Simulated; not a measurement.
Mg5Cd3Te8 at 2 levels of theory: results, times and hardware

The system is a periodic cell of composition Mg5Cd3Te8. A run at the HSE06 level (64 atoms, 1×1×1 k mesh) finished in 45 s, on one NVIDIA GB200 GPU and 8 threads of an Arm Neoverse V2.

Cell: 64 atoms, space group P1, edges of 12.911 Å, angles of 90°, 33.63 Å³ per atom. Single point with forces, populations and analysis of states, run with an electronic-structure code. Settings: plane waves to 420 eV with PAW; a 1×1×1 k mesh; no spin polarisation. HSE06 took 45 s on one NVIDIA GB200 GPU and 8 threads of an Arm Neoverse V2. Result: gap 2.58 eV, largest force 0.141 eV/Å.

Starting cell: 64 atoms, space group P1, edges of 12.916 Å, angles of 90°, 33.67 Å³ per atom. Relaxation of the atoms and part of the cell, computed with an electronic-structure code. Further output: populations. Settings: plane waves to 420 eV with PAW; a 1×1×1 shifted k mesh; no spin polarisation; symmetry off. PBEsol took 5.3 s on one NVIDIA GB200 GPU and 8 threads of an Arm Neoverse V2. Result: relaxed volume 33.63 Å³/atom, gap 2.32 eV.

The HSE06 run was launched with:
    dft run in.yaml --threads 8 --pin off --max-ram 118750MiB --runs-dir r --events-out ev --progress --plain --backend cuda --devices 0, --max-vram 170GiB

Times are wall-clock times, each measured once on a shared host, where other jobs can slow it. Other jobs may have used the GPU too. The program was a development build of December 2026, and later builds may differ in speed. Gaps are read on the k mesh, which can miss the band edges. The results hold for the settings shown, and need not be converged.
